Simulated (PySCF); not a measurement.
# How long does M06-L take for C2NdO4?

C2NdO4 has 7 atoms, and is taken here with a charge of +1 and with spin multiplicity 1. A run at the M06-L level (117 basis functions) finished in 16 s in PySCF, on 2 threads of an Arm Neoverse N1, building on an earlier run.

Neighbour distances: Nd–O 2.05 Å, Nd–C 3.01 Å, C–O 1.18 to 1.37 Å, C–C 1.57 Å. Single points with forces, run with PySCF 2.14.0. Settings: Nd lcecp-1-SVP with ECP49, O def2-SVP, C def2-SVP (117 functions); density fitting; 3 f electrons in the core, outside the multiplicity; started from an earlier run. Each run used 2 threads of an Arm Neoverse N1.
- BP86: 12 s; energy −410.68793 hartree, HOMO–LUMO gap 2.39 eV
- M06-L: 16 s; energy −410.57461 hartree, HOMO–LUMO gap 3.04 eV

No cost ratio is given, because of a start from an earlier run.

The M06-L run was launched with `OMP_NUM_THREADS=2 python run.py`.

Each time is the wall time of a single run on a host shared with other jobs, which makes it rough. Results belong to these settings; their convergence is not shown here.
